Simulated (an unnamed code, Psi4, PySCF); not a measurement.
# What BLYP and CCSD(T) cost for Be2H2Cl2

Be2H2Cl2 has 6 atoms, and is taken here as neutral and with spin multiplicity 1. A run at the CCSD(T)/def2-TZVPP level (150 basis functions) finished in 11 s in the unnamed code, on 4 threads of an Arm Neoverse V1, building on an earlier run.

Neighbour distances: Be–Cl 2.00 Å, Be–H 1.34 Å. Single points, computed with the unnamed code. Settings: no search from other starts; started from an earlier run. Each one ran with 4 threads of an Arm Neoverse V1.

| Method | Basis | Energy (hartree) | Correlation energy (hartree) | HOMO–LUMO gap (eV) | Wall time | Notes |
| --- | --- | --- | --- | --- | --- | --- |
| BLYP-D4 | def2-TZVP (124 functions) | −951.24552 | – | 5.65 | 0.95 s |  |
| revPBE-D4 | def2-TZVP (124 functions) | −951.09498 | – | 5.69 | 0.70 s |  |
| B97M-V | def2-TZVP (124 functions) | −951.07439 | – | 6.18 | 2.7 s |  |
| r²SCAN-D4 | def2-TZVP (124 functions) | −951.18215 | – | 6.35 | 1.7 s |  |
| HF | def2-TZVP (124 functions) | −949.61214 | – | 13.50 | 0.40 s |  |
| HSE06-D4 | def2-TZVP (124 functions) | −950.88836 | – | 6.99 | 0.95 s |  |
| r²SCAN0-D4 | def2-TZVP (124 functions) | −951.17840 | – | 8.24 | 1.9 s |  |
| ωB97X-V | def2-TZVP (124 functions) | −951.12322 | – | 12.27 | 2.5 s |  |
| MP2 | def2-TZVP (124 functions) | −950.13876 | −0.52662 | – | 0.55 s | 10 frozen orbitals |
| RPA@PBE | def2-TZVP (124 functions) | −950.50283 | −0.92369 | – | 1.4 s | 10 frozen orbitals |
| CCSD(T) | def2-TZVPP (150 functions) | −950.22611 | −0.61320 | – | 11 s | 10 frozen orbitals |

No ratio to BLYP-D4/def2-TZVP is drawn for the higher levels, because of different settings or a start from an earlier run.

Another geometry was used too. Neighbour distances: Be–Cl 1.95 Å, Be–H 1.28 Å. Single points, computed with Psi4 1.11. Each run used 1 thread of an Intel Xeon 6975P-C (Granite Rapids).

| Method | Basis | Energy (hartree) | Correlation energy (hartree) | HOMO–LUMO gap (eV) | Notes |
| --- | --- | --- | --- | --- | --- |
| HF | def2-SVPD (94 functions) | −949.26614 | – | 13.41 | also forces |
| B2PLYP | cc-pVTZ (156 functions) | −950.99576 | – | – | 10 frozen orbitals; density fitting for correlation |
| MP2 | def2-SVPD (94 functions) | −949.64046 | −0.37432 | – | 10 frozen orbitals |
| CCSD | def2-SVPD (94 functions) | −949.67886 | −0.41272 | – | 10 frozen orbitals |

MP2/def2-SVPD gives 91 % of the correlation energy of CCSD/def2-SVPD.

The geometry is the same as just above. Single points, computed with PySCF 2.14.0. Hardware for each run: 1 thread of an Arm Neoverse V1.

| Method | Basis | Energy (hartree) | Correlation energy (hartree) | HOMO–LUMO gap (eV) | Notes |
| --- | --- | --- | --- | --- | --- |
| PBEsol-D3(BJ) | ccECP-aug-cc-pVDZ (114 functions) | −33.28683 | – | 5.61 | density fitting; core potential; Cartesian functions |
| CISD | def2-mTZVPP (86 functions) | −949.99173 | −0.40299 | – | 10 frozen orbitals; also forces |
| CCSD(T) | x2c-SVPall (64 functions) | −952.43136 | −0.38976 | – | 10 frozen orbitals; sfX2C |

No ratio to PBEsol-D3(BJ)/ccECP-aug-cc-pVDZ is drawn for CISD/def2-mTZVPP or CCSD(T)/x2c-SVPall, since the runs differ in settings.

The CCSD(T)/def2-TZVPP run was launched with `dft run in.yaml --threads 4 --pin off --events-out ev --progress --plain --max-ram 3916MiB`.

Each time is the wall time of a single run on a shared host, where other jobs can slow it. The unnamed code was a development build of December 2026, and later builds may differ in speed. Results belong to these settings; their convergence is not shown here.
